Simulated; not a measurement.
# The cost of calculations on GaSnH4F

GaSnH4F has 7 atoms, and is taken here as neutral and with spin multiplicity 1. A run at the r²SCAN-D4/def2-SVP level (92 basis functions) took 1.8 s, on 2 threads of an Intel Xeon Platinum 8259CL (Cascade Lake). Every run below took under ten seconds.

Neighbour distances: Ga–Sn 3.21 Å, Ga–F 1.82 Å, Sn–H 1.81 to 1.98 Å, Ga–H 1.53 to 1.54 Å. Single points, computed with an electronic-structure code. Each run used 2 threads of an Intel Xeon Platinum 8259CL (Cascade Lake).

| Method | Basis | Energy (hartree) | HOMO–LUMO gap (eV) | Wall time | Notes |
| --- | --- | --- | --- | --- | --- |
| r²SCAN-D4 | def2-SVP (92 functions) | −2241.11045 | 3.43 | 1.8 s | no search from other starts; core potential |
| HF | STO-3G (54 functions) | −7964.47043 | – | 0.77 s |  |

No ratio is drawn from the two times, since the runs differ in settings.

The r²SCAN-D4/def2-SVP run was launched with `dft run input.yaml --threads 2 --pin off --max-ram 4350MiB --events-out events.jsonl --progress --plain --runs-dir runs`.

Each time is the wall time of a single run on a shared host, where other jobs can slow it. The program was a development build of December 2026, and later builds may differ in speed. Unless noted, its times include a search for a lower state from other starts. Results belong to these settings; their convergence is not shown here.
